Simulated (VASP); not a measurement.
# How long does r²SCAN take for RhPdF3?

The system is a crystal of composition RhPdF3. A run at the r²SCAN level (5 atoms, 8×8×6 k mesh) took 15 min in VASP, with 1 MPI rank on an Intel Xeon.

Cell: 5 atoms, space group P4/mmm, edges of 3.856, 3.856 and 5.268 Å, angles of 90°, 15.66 Å³ per atom. Single points with forces, stress and populations, run with VASP 6.6.1. Settings: an 8×8×6 k mesh; spin-polarised. Hardware for each run: 1 MPI rank on an Intel Xeon.

| Method | Basis | Gap (eV) | Pressure (GPa) | Net moment (μB) | Wall time | Notes |
| --- | --- | --- | --- | --- | --- | --- |
| PBE | PAW (F, Pd, Rh_pv), 600 eV | none | −0.2 | 1.27 | 7.5 min |  |
| r²SCAN | PAW (F, Pd, Rh_pv), 660 eV | none | −3.7 | 1.23 | 15 min | also fields on a grid |

No ratio is drawn from the two times, since the runs differ in settings. The time of r²SCAN includes a first step with PBE, which took 4.6 min.

Each step of the r²SCAN run was launched with `mpirun -np 1 vasp_std > vasp.out`.

Times are wall-clock times, each measured once on a shared host, where other jobs can slow it. The results hold for the settings shown, and need not be converged.
